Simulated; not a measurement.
How long does CCSD(T) take for Si2N2H8F4?

Si2N2H8F4 has 16 atoms, and is taken here as neutral and with spin multiplicity 1. A run at the CCSD(T)/def2-TZVP level (292 basis functions) took 3.0 min, on 8 threads of an Intel Xeon 6975P-C (Granite Rapids). Every run below took under five minutes.

Neighbour distances: Si–F 1.62 to 1.73 Å, Si–N 1.78 to 1.82 Å, Si–H 1.49 Å, N–H 1.02 to 1.20 Å. No bond of normal length joins Si2NH4F4 and NH4, which come within 1.42 Å. The geometry comes from a search for a transition state. Single points, run with an electronic-structure code. Hardware for each run: 8 threads of an Intel Xeon 6975P-C (Granite Rapids).

Method     Basis                      Energy (hartree)  Dipole (D)  Wall time  Notes
LDA        def2-TZVPP                 −1087.44660       7.97        1.6 s      also forces
PBE-D4     def2-TZVPP                 −1092.41209       7.95        1.9 s      also forces
B97M-V     def2-TZVPP                 −1092.91040       8.03        7.5 s      also forces
r²SCAN-D4  def2-TZVPP                 −1092.95810       8.09        3.4 s      also forces
B3LYP-D4   def2-TZVPP                 −1093.29138       8.14        6.4 s      also forces
PBE0-D4    def2-TZVPP                 −1092.47635       8.16        4.8 s      also forces
ωB97M-V    def2-TZVPP                 −1093.03920       8.15        8.3 s      also forces
B2PLYP     def2-TZVPP                 −1092.68827       –           5.8 s
MP2        def2-TZVPP                 −1091.44157       –           4.9 s
CCSD(T)    def2-TZVP (292 functions)  −1091.50405       –           3.0 min

On like hardware and at like settings, r²SCAN-D4/def2-TZVPP took about 1.7 times as long as PBE-D4/def2-TZVPP, and ωB97M-V/def2-TZVPP about 4.3 times. No ratio to PBE-D4/def2-TZVPP is drawn for B2PLYP/def2-TZVPP, MP2/def2-TZVPP or CCSD(T)/def2-TZVP, since the runs differ in settings.

The CCSD(T)/def2-TZVP run was launched with:
    dft run input.yaml --threads 8 --pin off --max-ram 18432MiB --backend cpu --events-out ev --progress --plain --runs-dir out

Times are wall-clock times, each measured once on a host shared with other jobs, which makes it rough. The program was a development build of December 2026, and later builds may differ in speed. Unless noted, its times include a search for a lower state from other starts. The results hold for the settings shown, and need not be converged.
